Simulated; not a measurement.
# Timings for SbH2OBr: BLYP, CCSD(T) and more

SbH2OBr (SMILES [OH][SbH][Br]) has 5 atoms, and is taken here as neutral and with spin multiplicity 1. A run at the CCSD(T)/def2-TZVPP level (157 basis functions) finished in 75 s, on 2 threads of an Arm Neoverse V2. Every run below took under five minutes.

Neighbour distances: Sb–Br 2.52 Å, Sb–O 1.96 Å, Sb–H 1.71 Å, O–H 0.96 Å. Single points, run with an electronic-structure code. Settings: core potential. Each one ran with 2 threads of an Arm Neoverse V2.

| Method | Basis | Energy (hartree) | Correlation energy (hartree) | HOMO–LUMO gap (eV) | Dipole (D) | Wall time | Notes |
| --- | --- | --- | --- | --- | --- | --- | --- |
| BLYP-D4 | def2-TZVPP (157 functions) | −2890.89885 | – | 4.06 | – | 1.9 s |  |
| revPBE-D4 | def2-TZVPP (157 functions) | −2890.73582 | – | 4.15 | – | 1.9 s |  |
| B97M-V | def2-TZVPP (157 functions) | −2890.43646 | – | 4.64 | – | 7.5 s |  |
| r²SCAN-D4 | def2-TZVPP (157 functions) | −2890.96668 | – | 4.56 | 2.67 | 4.7 s | also forces |
| CAM-B3LYP-D4 | def2-TZVPP (157 functions) | −2891.01592 | – | 8.19 | – | 3.2 s |  |
| HSE06-D4 | def2-TZVPP (157 functions) | −2890.55196 | – | 5.23 | – | 3.0 s |  |
| PBE0-D4 | def2-TZVPP (157 functions) | −2890.55269 | – | 5.99 | – | 2.9 s |  |
| PBE-QIDH | def2-TZVPP (157 functions) | −2890.02808 | – | – | – | 5.5 s | 14 frozen orbitals |
| MP2 | def2-QZVPP (288 functions) | −2889.28927 | −1.44477 | – | – | 13 s | 14 frozen orbitals |
| RPA@PBE | def2-TZVPP (157 functions) | −2888.99882 | −1.26233 | – | – | 4.9 s | 14 frozen orbitals |
| CCSD(T) | def2-TZVPP (157 functions) | −2888.68350 | −0.89589 | – | – | 75 s | 14 frozen orbitals |

With matching settings and hardware, PBE-QIDH/def2-TZVPP took about 2.9 times as long as BLYP-D4/def2-TZVPP, RPA@PBE/def2-TZVPP about 2.6 times and CCSD(T)/def2-TZVPP about 39 times. No ratio to BLYP-D4/def2-TZVPP is drawn for r²SCAN-D4/def2-TZVPP or MP2/def2-QZVPP, since the runs differ in settings.

The CCSD(T)/def2-TZVPP run was launched with `dft run in.yaml --threads 2 --pin off --events-out ev --progress --plain --max-ram 4352MiB`.

Each time is the wall time of a single run on a host shared with other jobs, which makes it rough. The program was a development build of December 2026, and later builds may differ in speed. Unless noted, its times include a search for a lower state from other starts. The results hold for the settings shown, and need not be converged.
